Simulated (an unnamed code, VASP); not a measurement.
# Cr2SiO4: results and run times by method

The system is a crystal of composition Cr2SiO4. A run at the r²SCAN level (14 atoms, 6×6×6 k mesh) finished in 17 min in VASP, with 4 MPI ranks on an Intel Xeon Platinum 8375C (Ice Lake).

Starting cell: 14 atoms, space group Fddd, edges of 7.355, 5.574 and 6.266 Å, angles of 76.6°, 47.5° and 56°, 10.88 Å³ per atom. Relaxation of cell and atoms, run with the unnamed code. Further output: DOS, Bader charges, populations and fields on a grid. Settings: plane waves to 420 eV with PAW; a 4×4×4 k mesh; spin-polarised; symmetry off; started from an earlier run; PBE+U (U = 4.54 eV on Cr). Result: relaxed volume 12.04 Å³/atom, gap 2.45 eV.

Another cell: 14 atoms, space group Fddd, edges of 5.566, 5.566 and 6.257 Å, angles of 76.6°, 103.4° and 61.5°, 10.83 Å³ per atom. Single point with forces, stress and fields on a grid, computed with VASP 6.6.1. Settings: plane waves to 660 eV with PAW (Cr_pv, O, Si); a 6×6×6 k mesh; no spin polarisation. r²SCAN took 17 min with 4 MPI ranks on an Intel Xeon Platinum 8375C (Ice Lake). Result: no gap, pressure −9.5 GPa, largest force 1.889 eV/Å.

The forces show that the atoms are well away from equilibrium. The time of r²SCAN includes a first step with PBE, which took 4.7 min.

Each step of the r²SCAN run was launched with `mpirun -np 4 vasp_std > vasp.out`.

Each time is the wall time of a single run on a host shared with other jobs, which makes it rough. Gaps are read on the k mesh, which can miss the band edges. Some runs may not have reached the lowest state. The results hold for the settings shown, and need not be converged.
